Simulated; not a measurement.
# Timings for C2H3Cl2Ga: r²SCAN and PBE0

C2H3Cl2Ga (SMILES C=[CH][Ga]([Cl])[Cl]) has 8 atoms, and is taken here as neutral and with spin multiplicity 3, which need not be its ground state. A run at the PBE0/def2-TZVPD level (247 basis functions) needed 23 s, on 2 threads of an Arm Neoverse V1. Every run below took under a minute.

Neighbour distances: Ga–Cl 2.14 to 2.15 Å, Ga–C 1.93 Å, C–C 1.34 Å, C–H 1.10 Å. Single point, computed with an electronic-structure code. Settings: def2-TZVPD (247 functions); unrestricted. PBE0 took 23 s on 2 threads of an Arm Neoverse V1. Result: energy −2922.62593 hartree.

Another geometry was used too. Neighbour distances: Ga–Cl 2.10 Å, Ga–C 2.03 Å, C–C 1.32 Å, C–H 1.08 to 1.09 Å. Single point, run with an electronic-structure code. Settings: def2-SVP (111 functions); unrestricted; no search from other starts. r²SCAN-D4 took 5.1 s on 2 threads of an Arm Neoverse V1. Result: energy −2922.51162 hartree.

The PBE0/def2-TZVPD run was launched with `dft run input.yaml --threads 2 --pin off --max-ram 5220MiB --events-out events.jsonl --progress --plain --runs-dir runs`.

Times are wall-clock times, each measured once on a host shared with other jobs, which makes it rough. The times of the program are those of a development build of December 2026. Unless noted, its times include a search for a lower state from other starts. The results hold for the settings shown, and need not be converged.
